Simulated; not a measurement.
# Timings for Zr2B2: PBE, CCSD(T) and more

Zr2B2 has 4 atoms, and is taken here as neutral and with spin multiplicity 1. A run at the CCSD(T)/def2-TZVPP level (174 basis functions) finished in 65 s, on 4 threads of an AMD EPYC 7R43 (Zen 3), building on an earlier run. Every run below took under five minutes.

Neighbour distances: Zr–Zr 2.53 Å, Zr–B 2.24 Å, B–B 1.58 Å. Single points, run with an electronic-structure code. Settings: no search from other starts; core potential; started from an earlier run. Each one ran with 4 threads of an AMD EPYC 7R43 (Zen 3).

| Method | Basis | Energy (hartree) | Correlation energy (hartree) | HOMO–LUMO gap (eV) | Wall time | Notes |
| --- | --- | --- | --- | --- | --- | --- |
| PBE-D4 | def2-TZVP (142 functions) | −143.55885 | – | 0.38 | 1.4 s |  |
| r²SCAN-D4 | def2-TZVP (142 functions) | −143.58950 | – | 0.56 | 2.6 s |  |
| LC-ωPBE | def2-TZVP (142 functions) | −143.46104 | – | 5.78 | 4.8 s |  |
| PBE0-D4 | def2-TZVP (142 functions) | −143.48193 | – | 1.88 | 1.8 s |  |
| ωB97X-V | def2-TZVP (142 functions) | −143.43977 | – | 5.55 | 16 s |  |
| PBE-QIDH | def2-TZVP (142 functions) | −143.34138 | – | – | 8.0 s | 2 frozen orbitals; also forces |
| MP2 | def2-TZVP (142 functions) | −143.05253 | −0.96127 | – | 4.5 s | 2 frozen orbitals |
| RPA@PBE | def2-TZVP (142 functions) | −143.33264 | −1.29659 | – | 6.5 s | 2 frozen orbitals |
| CCSD(T) | def2-TZVPP (174 functions) | −143.12733 | −1.03348 | – | 65 s | 2 frozen orbitals |

No ratio to PBE-D4/def2-TZVP is drawn for the higher levels, because of different settings or a start from an earlier run. The T1 diagnostic reaches 0.064, so coupled cluster is less dependable here than usual.

The CCSD(T)/def2-TZVPP run was launched with `dft run in.yaml --threads 4 --pin off --events-out ev --progress --plain --max-ram 3916MiB`.

Each time is the wall time of a single run on a host shared with other jobs, which makes it rough. The times of the program are those of a development build of December 2026. Results belong to these settings; their convergence is not shown here.
